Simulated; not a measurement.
# Si2NH2Cl2: results and run times by method

Si2NH2Cl2 (SMILES [SiH]=N[SiH](Cl)Cl) has 7 atoms, and is taken here as neutral and with spin multiplicity 2. A run at the CCSD(T)/def2-SVP level (96 basis functions) needed 19 s, on 2 threads of an Arm Neoverse V2. Every run below took under a minute.

Neighbour distances: Si–Cl 2.07 to 2.08 Å, Si–N 1.61 to 1.70 Å, Si–H 1.48 to 1.53 Å. Single points, run with an electronic-structure code. Settings: unrestricted. Hardware for each run: 2 threads of an Arm Neoverse V2.
- MP2 (def2-TZVPP, 227 functions; 21 frozen orbitals): 14 s; energy −1553.42270 hartree, correlation energy −0.78702 hartree
- CCSD(T) (def2-SVP, 96 functions; 21 frozen orbitals): 19 s; energy −1552.69729 hartree, correlation energy −0.65938 hartree

No cost ratio is given, since the runs differ in settings.

Another geometry was used too. Neighbour distances: Si–Cl 2.03 Å, Si–N 1.62 to 1.70 Å, Si–H 1.45 to 1.47 Å. Single point, computed with an electronic-structure code. Settings: def2-SVP (96 functions); unrestricted; no search from other starts. r²SCAN-D4 took 4.8 s on 2 threads of an Arm Neoverse V2. Result: energy −1554.75007 hartree.

The CCSD(T)/def2-SVP run was launched with `dft run input.yaml --threads 2 --pin off --max-ram 4350MiB --events-out events.jsonl --progress --plain --runs-dir runs`.

Each time is the wall time of a single run on a shared host, where other jobs can slow it. The program was a development build of December 2026, and later builds may differ in speed. Unless noted, its times include a search for a lower state from other starts. The results hold for the settings shown, and need not be converged.
